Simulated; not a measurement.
# C2H8F2In2 at 2 levels of theory: results, times and hardware

C2H8F2In2 has 14 atoms, and is taken here with a charge of +1 and with spin multiplicity 2. A run at the B97M-V/STO-3G level (82 basis functions) took 13 s, on 4 threads of an Arm Neoverse V2. Every run below took under a minute.

Neighbour distances include: In–In 3.37 Å, In–F 2.06 to 2.20 Å, In–C 1.87 to 2.19 Å, In–H 1.61 to 1.93 Å. The geometry need not be a minimum. Single point, run with an electronic-structure code. Settings: STO-3G (82 functions); unrestricted. B97M-V took 13 s on 4 threads of an Arm Neoverse V2. Result: energy −11645.90012 hartree.

Another geometry was used too. Neighbour distances include: In–In 3.41 Å, In–F 2.14 to 2.24 Å, In–C 2.12 to 2.19 Å, In–H 1.66 to 1.73 Å. The geometry need not be a minimum. Single point, computed with an electronic-structure code. Settings: x2c-TZVPPall (356 functions); unrestricted. PBEsol took 37 s on 4 threads of an Arm Neoverse V2. Result: energy −12035.27840 hartree.

The B97M-V/STO-3G run was launched with `dft run in.yaml --threads 4 --pin off --events-out ev --progress --plain --max-ram 11315MiB`.

Times are wall-clock times, each measured once on a host shared with other jobs, which makes it rough. The program was a development build of December 2026, and later builds may differ in speed. Unless noted, its times include a search for a lower state from other starts. The results hold for the settings shown, and need not be converged.
